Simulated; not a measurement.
The cost of calculations on ZrNH2I3

ZrNH2I3 has 7 atoms, and is taken here as neutral and with spin multiplicity 3, which need not be its ground state. A run at the CCSD(T)/def2-SVP level (133 basis functions) took 11 min, on 2 threads of an Arm Neoverse V1.

Neighbour distances: I–I 3.23 Å, Zr–I 2.73 to 2.89 Å, Zr–N 1.99 Å, N–H 1.02 Å. Single points, computed with an electronic-structure code. Settings: unrestricted; core potential. Hardware for each run: 2 threads of an Arm Neoverse V1.

Method   Basis                       Energy (hartree)  Correlation energy (hartree)  Wall time  Notes
MP2      def2-TZVPP (265 functions)  −994.37147        −2.02489                      2.3 min    13 frozen orbitals
CCSD(T)  def2-SVP (133 functions)    −993.03628        −0.80089                      11 min     13 frozen orbitals

No ratio is drawn from the two times, since the runs differ in settings.

The CCSD(T)/def2-SVP run was launched with:
    dft run input.yaml --threads 2 --pin off --max-ram 6090MiB --events-out events.jsonl --progress --plain --runs-dir runs

Each time is the wall time of a single run on a host shared with other jobs, which makes it rough. The times of the program are those of a development build of December 2026. Unless noted, its times include a search for a lower state from other starts. The results hold for the settings shown, and need not be converged.
